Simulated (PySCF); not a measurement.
# The cost of calculations on C5H7ClGe

C5H7ClGe (SMILES Cl[CH2][GeH]1[CH]=CC=[CH]1) has 14 atoms, and is taken here as neutral and with spin multiplicity 1. A TDDFT calculation at the PBE0/def2-SVPD level (221 basis functions) needed 47 s in PySCF, on 1 thread of an Arm Neoverse V2. Every run below took under a minute.

Neighbour distances include: Ge–C 1.96 to 2.00 Å, C–Cl 1.77 Å, C–C 1.34 to 1.46 Å, Ge–H 1.52 Å. TDDFT calculations with polarisability and fields on a grid, run with PySCF 2.14.0 (with in-house routines). Settings: def2-SVPD (221 functions); density fitting. Each run used 1 thread of an Arm Neoverse V2.
- PBE0 (6 singlets and 2 triplets): 47 s; lowest singlet excitation 4.35 eV, HOMO–LUMO gap 5.21 eV
- mPW1PW91 (1 singlet and 5 triplets): 41 s; lowest singlet excitation 4.34 eV, HOMO–LUMO gap 5.22 eV

No cost ratio is given, since the runs differ in settings.

Times are wall-clock times, each measured once on a shared host, where other jobs can slow it. The results hold for the settings shown, and need not be converged.
